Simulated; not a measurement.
Timings for C3H9BrOSi: r²SCAN and PBE0

C3H9BrOSi (SMILES CC(C)O[SiH2]Br) has 15 atoms, and is taken here as neutral and with spin multiplicity 3, which need not be its ground state. A run at the PBE0/def2-SVPD level (220 basis functions) finished in 55 s, on 4 threads of an Arm Neoverse V1. Every run below took under a minute.

Neighbour distances include: Si–Br 2.25 Å, Si–O 1.66 Å, C–O 1.44 Å, C–C 1.52 to 1.53 Å. Single point, computed with an electronic-structure code. Settings: def2-SVPD (220 functions); unrestricted. PBE0 took 55 s on 4 threads of an Arm Neoverse V1. Result: energy −3057.27750 hartree.

Another geometry was used too. Neighbour distances include: Si–Br 2.22 Å, Si–O 1.60 Å, C–O 1.41 Å, C–C 1.52 Å. Single point, computed with an electronic-structure code. Settings: def2-SVP (151 functions); unrestricted; no search from other starts. r²SCAN-D4 took 8.1 s on 4 threads of an Arm Neoverse V1. Result: energy −3057.74502 hartree.

The PBE0/def2-SVPD run was launched with:
    dft run input.yaml --threads 4 --pin off --max-ram 7830MiB --events-out events.jsonl --progress --plain --runs-dir runs

Times are wall-clock times, each measured once on a host shared with other jobs, which makes it rough. The program was a development build of December 2026, and later builds may differ in speed. Unless noted, its times include a search for a lower state from other starts. The results hold for the settings shown, and need not be converged.
